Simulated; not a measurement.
# Ti2Si2O3: results and run times by method

The system is a crystal of composition Ti2Si2O3. A run at the r²SCAN level (7 atoms, 12×10×4 k mesh) took 3.1 min, on 1 thread of an Intel Xeon Platinum 8259CL (Cascade Lake). Every run below took under five minutes.

Cell: 7 atoms, space group Pmmm, edges of 2.761, 3.382 and 8.246 Å, angles of 90°, 11.00 Å³ per atom. Single points with forces, stress and populations, run with an electronic-structure code. Settings: spin-polarised. Each one ran with 1 thread of an Intel Xeon Platinum 8259CL (Cascade Lake).

| Method | Basis | k mesh | Gap (eV) | Pressure (GPa) | Largest force (eV/Å) | Net moment (μB) | Wall time |
| --- | --- | --- | --- | --- | --- | --- | --- |
| PBE | PAW, 420 eV | 8×6×4 | none | 0.1 | 0.092 | 0.00 | 49 s |
| r²SCAN | PAW, 500 eV | 12×10×4 | none | −4.0 | 0.392 | 1.07 | 3.1 min |

No cost ratio is given, since the runs differ in settings.

The r²SCAN run was launched with `dft run input.yaml --threads 1 --pin off --max-ram 2560MiB --backend cpu --events-out ev --progress --plain --runs-dir out`.

Each time is the wall time of a single run on a host shared with other jobs, which makes it rough. The times of the program are those of a development build of December 2026. With spin, its times can include a search for a lower state. Some runs may not have reached the lowest state. The results hold for the settings shown, and need not be converged.
